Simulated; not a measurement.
# The cost of calculations on InSbO4

The system is a crystal of composition InSbO4. A run at the r²SCAN level (6 atoms, 8×8×12 k mesh) finished in 7.9 s, on 4 threads of an Intel Xeon 6975P-C (Granite Rapids), building on an earlier run.

Cell: 6 atoms, space group Cmmm, edges of 4.888, 4.888 and 3.227 Å, angles of 90°, 90° and 92.9°, 12.83 Å³ per atom. Single points, run with an electronic-structure code. Settings: no spin polarisation. Hardware for each run: 4 threads of an Intel Xeon 6975P-C (Granite Rapids).

| Method | Basis | k mesh | Gap (eV) | Pressure (GPa) | Wall time | Notes |
| --- | --- | --- | --- | --- | --- | --- |
| PBE | PAW, 420 eV | 4×4×6 | 0.40 | 0.0 | 0.95 s | also forces and stress |
| r²SCAN | PAW, 500 eV | 8×8×12 | 1.00 | – | 7.9 s | started from an earlier run; also bands on a path |

No ratio is drawn from the two times, since the runs differ in settings.

The r²SCAN run was launched with `dft run input.yaml --threads 4 --pin off --max-ram 8192MiB --backend cpu --events-out ev --progress --plain --runs-dir out`.

Each time is the wall time of a single run on a shared host, where other jobs can slow it. The program was a development build of December 2026, and later builds may differ in speed. Gaps are read on the k mesh, which can miss the band edges. Results belong to these settings; their convergence is not shown here.
